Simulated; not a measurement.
# What PBE and CCSD(T) cost for C2H2MgO

C2H2MgO has 6 atoms, and is taken here as neutral and with spin multiplicity 1. A run at the CCSD(T)/def2-TZVPP level (153 basis functions) needed 22 s, on 2 threads of an Arm Neoverse N1.

Neighbour distances include: Mg–O 1.79 Å, C–O 1.26 Å, C–C 1.20 Å, Mg–H 1.68 Å. Single points, run with an electronic-structure code. Settings: def2-TZVPP (153 functions). Each one ran with 2 threads of an Arm Neoverse N1.

| Method | Energy (hartree) | Correlation energy (hartree) | HOMO–LUMO gap (eV) | Wall time | Notes |
| --- | --- | --- | --- | --- | --- |
| PBE-D4 | −352.42325 | – | – | 2.3 s |  |
| r²SCAN-D4 | −352.61386 | – | – | 4.9 s |  |
| B3LYP-D4 | −352.75771 | – | – | 3.6 s |  |
| PBE0-D4 | −352.44221 | – | 5.11 | 3.2 s |  |
| ωB97M-V | −352.66323 | – | – | 11 s |  |
| CCSD(T) | −352.16491 | −0.77796 | – | 22 s | 4 frozen orbitals |

With matching settings and hardware, r²SCAN-D4 took about 2.2 times as long as PBE-D4, ωB97M-V about 4.7 times and CCSD(T) about 9.7 times.

The CCSD(T) run was launched with `dft run in.yaml --threads 2 --pin off --events-out ev --progress --plain --max-ram 4352MiB`.

Each time is the wall time of a single run on a shared host, where other jobs can slow it. The program was a development build of December 2026, and later builds may differ in speed. Unless noted, its times include a search for a lower state from other starts. Results belong to these settings; their convergence is not shown here.
